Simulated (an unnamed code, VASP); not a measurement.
# V3Hg at 2 levels of theory: results, times and hardware

The system is a crystal of composition V3Hg. A run at the r²SCAN level (4 atoms, 7×7×7 k mesh) needed 4.2 min in VASP, with 1 MPI rank on an AMD EPYC 7R13 (Zen 3).

Starting cell: 4 atoms, space group Pm-3m, edges of 3.923 Å, angles of 90°, 15.09 Å³ per atom. Relaxation of cell and atoms, computed with the unnamed code. Further output: populations. Settings: plane waves to 420 eV with PAW; a 12×12×12 k mesh; spin-polarised; PBE. Result: relaxed volume 15.12 Å³/atom, no gap, net moment 0.81 μB.

Another cell: 4 atoms, space group Pm-3m, edges of 4.949 Å, angles of 90°, 30.30 Å³ per atom. Single point, computed with VASP 6.6.1. Settings: plane waves to 550 eV with PAW (Hg, V_sv); a 7×7×7 k mesh; no spin polarisation. r²SCAN took 4.2 min with 1 MPI rank on an AMD EPYC 7R13 (Zen 3). Result: no gap, pressure −23.2 GPa.

The time of r²SCAN includes a first step with PBE, which took 51 s.

Each step of the r²SCAN run was launched with `mpirun -np 1 vasp_std > vasp.out`.

Each time is the wall time of a single run on a shared host, where other jobs can slow it. The unnamed code was a development build of December 2026. Results belong to these settings; their convergence is not shown here.
